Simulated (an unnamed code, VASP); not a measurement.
# Hg2ZnTe3: results and run times by method

The system is a crystal of composition Hg2ZnTe3. A relaxation of cell and atoms at the r²SCAN+rVV10 level (6 atoms, 6×6×6 k mesh) took 91 min in VASP, with 1 MPI rank on an AMD EPYC (Zen 5).

Starting cell: 6 atoms, space group P6/mmm, edges of 7.119, 7.119 and 4.274 Å, angles of 90°, 90° and 120°, 31.27 Å³ per atom. Relaxation of cell and atoms, run with VASP 6.6.1. Settings: plane waves to 550 eV with PAW (Hg, Te, Zn); a 6×6×6 k mesh; no spin polarisation. r²SCAN+rVV10 took 91 min with 1 MPI rank on an AMD EPYC (Zen 5). Result: relaxed volume 32.44 Å³/atom, no gap.

The time of r²SCAN+rVV10 includes a first relaxation with PBE, which took 16 min.

Starting cell: 6 atoms, space group P6/mmm, edges of 7.363, 7.363 and 4.275 Å, angles of 90°, 90° and 120°, 33.45 Å³ per atom. Relaxation of cell and atoms, run with the unnamed code. Settings: plane waves to 420 eV with PAW; a 6×6×10 k mesh; no spin polarisation; PBE. Result: relaxed volume 34.46 Å³/atom, no gap.

Each step of the r²SCAN+rVV10 run was launched with `mpirun -np 1 vasp_std > vasp.out`.

Each time is the wall time of a single run on a shared host, where other jobs can slow it. The unnamed code was a development build of December 2026. Results belong to these settings; their convergence is not shown here.
